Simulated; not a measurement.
# What r²SCAN and PBE0 cost for InSiH7O

InSiH7O has 10 atoms, and is taken here as neutral and with spin multiplicity 3, which need not be its ground state. A run at the PBE0/def2-TZVPD level (202 basis functions) needed 72 s, on 2 threads of an Arm Neoverse V2. Every run below took under five minutes.

Neighbour distances include: In–O 2.41 Å, Si–O 1.70 Å, In–H 1.73 to 1.74 Å, Si–H 1.48 to 1.49 Å. Single point, computed with an electronic-structure code. Settings: def2-TZVPD (202 functions); unrestricted; core potential. PBE0 took 72 s on 2 threads of an Arm Neoverse V2. Result: energy −558.69903 hartree.

Another geometry was used too. Neighbour distances include: In–O 2.40 Å, Si–O 1.70 Å, In–H 1.73 to 1.74 Å, Si–H 1.48 to 1.49 Å. Single point, run with an electronic-structure code. Settings: def2-SVP (93 functions); unrestricted; no search from other starts; core potential. r²SCAN-D4 took 3.9 s on 2 threads of an Arm Neoverse V2. Result: energy −558.70590 hartree.

The PBE0/def2-TZVPD run was launched with `dft run input.yaml --threads 2 --pin off --max-ram 5220MiB --events-out events.jsonl --progress --plain --runs-dir runs`.

Times are wall-clock times, each measured once on a shared host, where other jobs can slow it. The times of the program are those of a development build of December 2026. Unless noted, its times include a search for a lower state from other starts. The results hold for the settings shown, and need not be converged.
